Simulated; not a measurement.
# Ga32Sb32 at 2 levels of theory: results, times and hardware

The system is a supercell of composition Ga32Sb32. A run at the HSE06 level (64 atoms, 1×1×1 shifted k mesh) needed 50 s, on one NVIDIA GB200 GPU and 8 threads of an Arm Neoverse V2. Every run below took under a minute.

Cell: 64 atoms, edges of 12.227 Å, angles of 90°, 28.56 Å³ per atom. Single point with forces, populations and analysis of states, computed with an electronic-structure code. Settings: plane waves to 420 eV with PAW; a 1×1×1 shifted k mesh; no spin polarisation; symmetry off. HSE06 took 50 s on one NVIDIA GB200 GPU and 8 threads of an Arm Neoverse V2. Result: largest force 0.152 eV/Å.

At one k point in this cell, the results of HSE06 may be off.

Starting cell: 64 atoms, edges of 12.227 Å, angles of 90°, 28.56 Å³ per atom. Its atoms' positions may differ from those above. Relaxation of the atoms, run with an electronic-structure code. Further output: populations. Settings: plane waves to 420 eV with PAW; a 1×1×1 shifted k mesh; no spin polarisation; symmetry off. PBEsol took 5.6 s on one NVIDIA GB200 GPU and 8 threads of an Arm Neoverse V2. Result: gap 0.54 eV.

The HSE06 run was launched with `dft run in.yaml --threads 8 --pin off --max-ram 118750MiB --runs-dir r --events-out ev --progress --plain --backend cuda --devices 0, --max-vram 170GiB`.

Each time is the wall time of a single run on a host shared with other jobs, which makes it rough. Other jobs may have used the GPU too. The program was a development build of December 2026, and later builds may differ in speed. Gaps lie between the cell's highest filled and lowest empty level on the k mesh. Results belong to these settings; their convergence is not shown here.
